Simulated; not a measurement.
# Timings for GaSi2H2OF: PBE0, CCSD(T) and more

GaSi2H2OF has 7 atoms, and is taken here as neutral and with spin multiplicity 1. A run at the CCSD(T)/def2-SVP level (106 basis functions) finished in 5.4 s, on 2 threads of an Intel Xeon 6975P-C (Granite Rapids). Every run below took under ten seconds.

Neighbour distances include: Ga–Si 2.90 Å, Ga–O 1.95 Å, Si–Si 2.27 Å, Si–F 1.62 Å. Single points, run with an electronic-structure code. Hardware for each run: 2 threads of an Intel Xeon 6975P-C (Granite Rapids).
- PBE0 (def2-TZVPD, 238 functions; also forces): 6.3 s; energy −2679.63436 hartree, HOMO–LUMO gap 4.05 eV, dipole 1.34 D
- MP2 (def2-TZVPP, 222 functions; 21 frozen orbitals): 6.3 s; energy −2677.68625 hartree, correlation energy −0.92528 hartree
- CCSD(T) (def2-SVP, 106 functions; 21 frozen orbitals): 5.4 s; energy −2676.87159 hartree, correlation energy −0.80133 hartree

No ratio to PBE0/def2-TZVPD is drawn for MP2/def2-TZVPP or CCSD(T)/def2-SVP, since the runs differ in settings.

The CCSD(T)/def2-SVP run was launched with `dft run input.yaml --threads 2 --pin off --max-ram 4350MiB --events-out events.jsonl --progress --plain --runs-dir runs`.

Times are wall-clock times, each measured once on a shared host, where other jobs can slow it. The times of the program are those of a development build of December 2026. Unless noted, its times include a search for a lower state from other starts. Results belong to these settings; their convergence is not shown here.
